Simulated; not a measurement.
# GaAlSb2: results and run times by method

The system is a crystal of composition GaAlSb2. A run at the G₀W₀@PBE level (4 atoms, 4×4×4 k mesh) needed 35 s, on one NVIDIA H100 GPU and 2 threads of an AMD EPYC 7R13 (Zen 3). Every run below took under ten minutes.

Cell: 4 atoms, space group R3m, edges of 7.534 Å, angles of 33.6°, 29.17 Å³ per atom. Single points, computed with an electronic-structure code. Settings: no spin polarisation.

| Method | Basis | k mesh | Gap (eV) | Pressure (GPa) | Largest force (eV/Å) | Wall time | Hardware | Notes |
| --- | --- | --- | --- | --- | --- | --- | --- | --- |
| PBE | PAW, 420 eV | 8×8×8 | 0.30 | 1.5 | 0.050 | 10 s | 2 threads, Arm Neoverse V2 | also forces, stress and bands on a path |
| r²SCAN | PAW, 500 eV | 6×6×6 | 0.66 | 0.0 | 0.000 | 12 s | 2 threads, Arm Neoverse V2 | also forces and stress |
| HSE06 | PAW, 420 eV | 4×4×4 | 0.99 | 0.1 | 0.041 | 60 s | 4 threads, Intel Xeon Platinum 8559C (Emerald Rapids) | also forces, stress and bands on a path |
| G₀W₀@HSE06 | PAW, 420 eV | 4×4×4 | 1.18 | – | – | 99 s | 1 × NVIDIA H100 + 2 threads, AMD EPYC 7R13 (Zen 3) | 639 empty bands; screening to 180 eV; contour deformation |
| G₀W₀@PBE | PAW, 420 eV | 4×4×4 | 0.82 | – | – | 35 s | 1 × NVIDIA H100 + 2 threads, AMD EPYC 7R13 (Zen 3) | 639 empty bands; screening to 180 eV; contour deformation |
| G₀W₀@PBE0 | PAW, 420 eV | 4×4×4 | 1.34 | – | – | 78 s | 1 × NVIDIA H100 + 2 threads, AMD EPYC 7R13 (Zen 3) | 639 empty bands; screening to 180 eV; contour deformation |

No ratio to PBE is drawn for the higher levels, since the runs differ in hardware or settings. The 1.18 eV of G₀W₀@HSE06 is a quasiparticle gap; its starting point has 0.99 eV.

Starting cell: 4 atoms, space group R3m, edges of 7.541 Å, angles of 33.6°, 29.23 Å³ per atom. Relaxations of cell and atoms, computed with an electronic-structure code. Settings: a 12×12×12 k mesh; no spin polarisation. Each run used 1 thread of an Arm Neoverse V1.

| Method | Basis | Relaxed volume (Å³/atom) | Gap (eV) | Wall time |
| --- | --- | --- | --- | --- |
| PBE | PAW, 420 eV | 30.08 | 0.17 | 5.6 min |
| r²SCAN | PAW, 500 eV | 29.17 | 0.66 | 9.5 min |

No ratio is drawn from the two times, since the runs differ in settings.

The r²SCAN (relaxation) run was launched with `dft run input.yaml --threads 1 --pin off --max-ram 2560MiB --backend cpu --events-out ev --progress --plain --runs-dir out`.

Times are wall-clock times, each measured once on a shared host, where other jobs can slow it. Other jobs may have used the GPU too. The times of the program are those of a development build of December 2026. Gaps are read on the k mesh, which can miss the band edges. Results belong to these settings; their convergence is not shown here.
